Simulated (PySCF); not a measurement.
# How long does G₀W₀@PBE0 take for ScClF2?

The system is ScClF2 in a periodic box. A run at the G₀W₀@PBE0 level (4 atoms, 1×1×1 k mesh) needed 51 s in PySCF, on 2 threads of an Intel Xeon at 2.7 GHz, building on an earlier run. Every run below took under a minute.

Cell: 4 atoms, edges of 12.000, 13.000 and 12.000 Å, angles of 90°. Single points, computed with PySCF 2.14.0. Settings: Gaussian basis 6-31g* (all-electron); a 1×1×1 k mesh; no spin polarisation; integrals read from an earlier run. Each one ran with 2 threads of an Intel Xeon at 2.7 GHz.

| Method | Gap (eV) | Correlation energy (eV/atom) | Wall time | Notes |
| --- | --- | --- | --- | --- |
| RPA@PBE | – | −7.400 | 52 s | 12 frozen bands; time includes a second solve with a finite-size correction |
| G₀W₀@PBE0 | 10.56 | – | 51 s | 12 frozen bands |

No cost ratio is given, because of a start from an earlier run. The 10.56 eV of G₀W₀@PBE0 is a quasiparticle gap; its starting point has 6.26 eV.

The G₀W₀@PBE0 run was launched with `OMP_NUM_THREADS=2 python -u run.py > log`.

Each time is the wall time of a single run on a host shared with other jobs, which makes it rough. Gaps lie between the cell's highest filled and lowest empty level on the k mesh. The results hold for the settings shown, and need not be converged.
